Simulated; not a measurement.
# The cost of calculations on InGaNHF

InGaNHF has 5 atoms, and is taken here with a charge of +1 and with spin multiplicity 1. A run at the CCSD(T)/def2-SVP level (91 basis functions) took 24 s, on 1 thread of an Intel Xeon at 2.5 GHz (Skylake/Cascade Lake). Every run below took under a minute.

Neighbour distances: In–F 2.38 Å, Ga–F 1.82 Å, Ga–N 1.73 Å, N–H 1.03 Å. Single points, computed with an electronic-structure code. Settings: core potential. Each one ran with 1 thread of an Intel Xeon at 2.5 GHz (Skylake/Cascade Lake).
- PBE0 (def2-TZVPD, 196 functions; also forces): 27 s; energy −2269.61776 hartree, HOMO–LUMO gap 3.63 eV
- MP2 (def2-TZVPP, 174 functions; 15 frozen orbitals): 22 s; energy −2267.72682 hartree, correlation energy −0.94286 hartree
- CCSD(T) (def2-SVP, 91 functions; 15 frozen orbitals): 24 s; energy −2266.99618 hartree, correlation energy −0.66017 hartree

No ratio to PBE0/def2-TZVPD is drawn for MP2/def2-TZVPP or CCSD(T)/def2-SVP, since the runs differ in settings.

The CCSD(T)/def2-SVP run was launched with `dft run input.yaml --threads 1 --pin off --max-ram 2610MiB --events-out events.jsonl --progress --plain --runs-dir runs`.

Times are wall-clock times, each measured once on a host shared with other jobs, which makes it rough. The times of the program are those of a development build of December 2026. Unless noted, its times include a search for a lower state from other starts. Results belong to these settings; their convergence is not shown here.
